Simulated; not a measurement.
Timings for GeSiH2ICl: HF and r²SCAN

GeSiH2ICl has 6 atoms, and is taken here as neutral and with spin multiplicity 1. A run at the r²SCAN-D4/def2-SVP level (104 basis functions) took 2.1 s, on 2 threads of an Arm Neoverse V2.

Neighbour distances: Ge–I 2.56 Å, Ge–Si 2.46 Å, Si–Cl 2.01 Å, Si–H 1.47 Å. No bond of normal length joins GeSiHICl and H, which come within 1.94 Å. Single points, run with an electronic-structure code. Hardware for each run: 2 threads of an Arm Neoverse V2.

Method     Basis                     Energy (hartree)  Wall time  Notes
r²SCAN-D4  def2-SVP (104 functions)  −3125.19782       2.1 s      no search from other starts; core potential
HF         STO-3G (65 functions)     −9643.77592       0.58 s

No cost ratio is given, since the runs differ in settings.

The r²SCAN-D4/def2-SVP run was launched with:
    dft run input.yaml --threads 2 --pin off --max-ram 4350MiB --events-out events.jsonl --progress --plain --runs-dir runs

Times are wall-clock times, each measured once on a shared host, where other jobs can slow it. The times of the program are those of a development build of December 2026. Unless noted, its times include a search for a lower state from other starts. The results hold for the settings shown, and need not be converged.
